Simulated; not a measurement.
# CBBrO: results and run times by method

CBBrO (SMILES O=C=BBr) has 4 atoms, and is taken here as neutral and with spin multiplicity 3, which need not be its ground state. A run at the CCSD(T)/def2-TZVPP level (141 basis functions) needed 1.7 min, on 1 thread of an Intel Xeon at 2.5 GHz (Skylake/Cascade Lake).

Neighbour distances: B–Br 1.84 Å, C–O 1.18 Å, B–C 1.39 Å. Single points, computed with an electronic-structure code. Settings: unrestricted. Hardware for each run: 1 thread of an Intel Xeon at 2.5 GHz (Skylake/Cascade Lake).
- PBE0 (def2-TZVPD, 171 functions; also forces): 21 s; energy −2711.88426 hartree, dipole 1.72 D
- CCSD(T) (def2-TZVPP, 141 functions; 12 frozen orbitals): 1.7 min; energy −2710.60028 hartree, correlation energy −0.74982 hartree

No ratio is drawn from the two times, since the runs differ in settings.

Another geometry was used too. Neighbour distances: B–Br 1.82 Å, C–O 1.19 Å, B–C 1.38 Å. Single point, run with an electronic-structure code. Settings: def2-SVP (74 functions); unrestricted; no search from other starts. r²SCAN-D4 took 8.2 s on 1 thread of an Intel Xeon at 2.5 GHz (Skylake/Cascade Lake). Result: energy −2711.79199 hartree.

A busy host probably lengthened the run of r²SCAN-D4.

The CCSD(T)/def2-TZVPP run was launched with `dft run input.yaml --threads 1 --pin off --max-ram 2610MiB --events-out events.jsonl --progress --plain --runs-dir runs`.

Each time is the wall time of a single run on a host shared with other jobs, which makes it rough. The times of the program are those of a development build of December 2026. Unless noted, its times include a search for a lower state from other starts. The results hold for the settings shown, and need not be converged.
